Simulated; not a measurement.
# The cost of calculations on GaSnSiH2F

GaSnSiH2F (SMILES [F][GaH][Sn]#[SiH]) has 6 atoms, and is taken here as neutral and with spin multiplicity 1. A run at the r²SCAN-D4/def2-SVP level (100 basis functions) took 1.9 s, on 1 thread of an Intel Xeon 6975P-C (Granite Rapids). Every run below took under ten seconds.

Neighbour distances include: Ga–Sn 2.66 Å, Sn–Si 2.38 Å, Ga–F 1.81 Å, Ga–H 1.62 Å. Single points, computed with an electronic-structure code. Each one ran with 1 thread of an Intel Xeon 6975P-C (Granite Rapids).
- r²SCAN-D4 (def2-SVP, 100 functions; no search from other starts; core potential): 1.9 s; energy −2529.27695 hartree, HOMO–LUMO gap 1.93 eV
- HF (STO-3G, 61 functions): 1.8 s; energy −8248.84788 hartree

No cost ratio is given, since the runs differ in settings.

The r²SCAN-D4/def2-SVP run was launched with `dft run input.yaml --threads 1 --pin off --max-ram 2610MiB --events-out events.jsonl --progress --plain --runs-dir runs`.

Each time is the wall time of a single run on a shared host, where other jobs can slow it. The program was a development build of December 2026, and later builds may differ in speed. Unless noted, its times include a search for a lower state from other starts. The results hold for the settings shown, and need not be converged.
